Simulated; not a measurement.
# The cost of calculations on InGa5

InGa5 has 6 atoms, and is taken here as neutral and with spin multiplicity 3, which need not be its ground state. A run at the PBE0-D4/def2-SVP level (186 basis functions) finished in 23 s, on 4 threads of an Arm Neoverse V2. Every run below took under a minute.

Neighbour distances: In–Ga 2.80 Å, Ga–Ga 2.52 to 2.57 Å. Single points, computed with an electronic-structure code. Settings: def2-SVP (186 functions); unrestricted; no search from other starts; core potential. Each run used 4 threads of an Arm Neoverse V2.
- PBE-D4 (started from an earlier run): 7.5 s; energy −9811.84801 hartree
- r²SCAN-D4 (started from an earlier run): 20 s; energy −9813.29646 hartree
- PBE0-D4: 23 s; energy −9812.00665 hartree

No ratio to PBE-D4 is drawn for r²SCAN-D4 or PBE0-D4, because of different settings or a start from an earlier run.

The PBE0-D4 run was launched with `dft run in.yaml --threads 4 --pin off --events-out ev --progress --plain --max-ram 4787MiB`.

Each time is the wall time of a single run on a host shared with other jobs, which makes it rough. The times of the program are those of a development build of December 2026. Results belong to these settings; their convergence is not shown here.
